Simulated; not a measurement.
# C7H10 at 3 levels of theory: results, times and hardware

C7H10 (SMILES CC1=CC=CC1C) has 17 atoms, and is taken here as neutral and with spin multiplicity 1. A run at the CCSD(T)/def2-SVP level (148 basis functions) took 66 s, on 2 threads of an Arm Neoverse V2. Every run below took under five minutes.

Neighbour distances: C–C 1.35 to 1.54 Å, C–H 1.09 to 1.11 Å. Single points, run with an electronic-structure code. Each run used 2 threads of an Arm Neoverse V2.

| Method | Basis | Energy (hartree) | Correlation energy (hartree) | Wall time | Notes |
| --- | --- | --- | --- | --- | --- |
| MP2 | def2-TZVPP (357 functions) | −272.11923 | −1.15667 | 21 s | 7 frozen orbitals |
| CCSD(T) | def2-SVP (148 functions) | −271.73097 | −1.06056 | 66 s | 7 frozen orbitals |

No cost ratio is given, since the runs differ in settings.

Another geometry was used too. Neighbour distances: C–C 1.34 to 1.53 Å, C–H 1.07 to 1.10 Å. Single point, computed with an electronic-structure code. Settings: def2-SVP (148 functions); no search from other starts. r²SCAN-D4 took 3.3 s on 2 threads of an Arm Neoverse V2. Result: energy −272.36570 hartree, HOMO–LUMO gap 4.01 eV.

The CCSD(T)/def2-SVP run was launched with `dft run input.yaml --threads 2 --pin off --max-ram 5220MiB --events-out events.jsonl --progress --plain --runs-dir runs`.

Times are wall-clock times, each measured once on a host shared with other jobs, which makes it rough. The program was a development build of December 2026, and later builds may differ in speed. Unless noted, its times include a search for a lower state from other starts. The results hold for the settings shown, and need not be converged.
